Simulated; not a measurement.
# The cost of calculations on HgO

The system is a crystal of composition HgO. A run at the HSE06 level (6 atoms, 6×6×2 k mesh) finished in 78 s, on 4 threads of an Arm Neoverse V2.

Cell: 6 atoms, space group P3_221, edges of 3.567, 3.567 and 8.743 Å, angles of 90°, 90° and 120°, 16.06 Å³ per atom. Single points with forces, stress and bands on a path, run with an electronic-structure code. Settings: no spin polarisation. Each run used 4 threads of an Arm Neoverse V2.

| Method | Basis | k mesh | Gap (eV) | Pressure (GPa) | Largest force (eV/Å) | Wall time |
| --- | --- | --- | --- | --- | --- | --- |
| PBE | PAW, 420 eV | 12×12×4 | 1.36 | 6.0 | 0.146 | 7.0 s |
| r²SCAN | PAW, 500 eV | 12×12×4 | 1.61 | 1.7 | 0.023 | 17 s |
| HSE06 | PAW, 420 eV | 6×6×2 | 2.46 | 1.6 | 0.282 | 78 s |
| PBE0 | PAW, 420 eV | 6×6×2 | 3.16 | 1.5 | 0.273 | 67 s |

No ratio to PBE is drawn for r²SCAN, HSE06 or PBE0, since the runs differ in settings.

Starting cell: 6 atoms, space group P3_221, edges of 3.663, 3.663 and 8.842 Å, angles of 90°, 90° and 120°, 17.12 Å³ per atom. Relaxations of cell and atoms, run with an electronic-structure code. Settings: a 12×12×4 k mesh; no spin polarisation. Each run used 4 threads of an Arm Neoverse V2.

| Method | Basis | Relaxed volume (Å³/atom) | Gap (eV) | Wall time |
| --- | --- | --- | --- | --- |
| PBE-D4 | PAW, 420 eV | 17.10 | 1.42 | 14 s |
| r²SCAN+rVV10 | PAW, 500 eV | 16.06 | 1.60 | 82 s |

No cost ratio is given, since the runs differ in settings.

The HSE06 run was launched with `dft run input.yaml --threads 4 --pin off --max-ram 4608MiB --backend cpu --events-out ev --progress --plain --runs-dir out`.

Each time is the wall time of a single run on a shared host, where other jobs can slow it. The times of the program are those of a development build of December 2026. Gaps are read on the k mesh, which can miss the band edges. Results belong to these settings; their convergence is not shown here.
